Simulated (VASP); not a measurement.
# SrFeO2 at 2 levels of theory: results, times and hardware

The system is a periodic cell of composition SrFeO2. A run at the r²SCAN+U level (4 atoms, 4×5×5 shifted k mesh) needed 10 min in VASP, with 1 MPI rank on an AMD EPYC 9R14 (Zen 4).

Cell: 4 atoms, space group P1, edges of 4.134, 3.966 and 3.511 Å, angles of 90°, 90.3° and 92.9°, 14.37 Å³ per atom. Single points with forces, stress and populations, computed with VASP 6.6.1. Settings: a 4×5×5 shifted k mesh; spin-polarised. Hardware for each run: 1 MPI rank on an AMD EPYC 9R14 (Zen 4).

| Method | Basis | Gap (eV) | Pressure (GPa) | Largest force (eV/Å) | Net moment (μB) | Wall time | Notes |
| --- | --- | --- | --- | --- | --- | --- | --- |
| LDA+U | PAW (Fe, O, Sr_sv), 600 eV | 0.20 | −2.8 | 4.332 | 3.98 | 3.4 min | U = 4.78 eV on Fe |
| r²SCAN+U | PAW (Fe, O, Sr_sv), 660 eV | 0.73 | 4.3 | 5.270 | 4.00 | 10 min | U = 4.78 eV on Fe; also fields on a grid |

No ratio is drawn from the two times, since the runs differ in settings. The forces show that the atoms are well away from equilibrium. The time of r²SCAN+U includes a first step with PBE, which took 2.9 min.

Each step of the r²SCAN+U run was launched with `mpirun -np 1 vasp_std > vasp.out`.

Each time is the wall time of a single run on a shared host, where other jobs can slow it. Gaps are read on the k mesh, which can miss the band edges. The results hold for the settings shown, and need not be converged.
